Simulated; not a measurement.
# Ti7C8: results and run times by method

The system is a supercell of composition Ti7C8. A run at the r²SCAN level (15 atoms, 4×4×4 k mesh) needed 7.5 s, on 4 threads of an AMD EPYC 9R45 (Zen 5).

Cell: 15 atoms, edges of 6.127 Å, angles of 60°, 10.84 Å³ per atom. Single points with forces, computed with an electronic-structure code. Settings: a 4×4×4 k mesh; no spin polarisation. Each run used 4 threads of an AMD EPYC 9R45 (Zen 5).

| Method | Basis | Gap (eV) | Largest force (eV/Å) | Wall time |
| --- | --- | --- | --- | --- |
| LDA | PAW (an earlier set), 420 eV | none | 0.201 | 2.9 s |
| PBEsol | PAW (an earlier set), 420 eV | none | 0.078 | 3.0 s |
| r²SCAN | PAW (an earlier set), 500 eV | none | 0.097 | 7.5 s |

No ratio to LDA is drawn for r²SCAN, since the runs differ in settings.

The r²SCAN run was launched with `dft run input.yaml --threads 4 --pin off --max-ram 9420MiB --backend cpu --events-out ev --progress --plain --runs-dir out`.

Each time is the wall time of a single run on a shared host, where other jobs can slow it. The times of the program are those of a development build of December 2026. The results hold for the settings shown, and need not be converged.
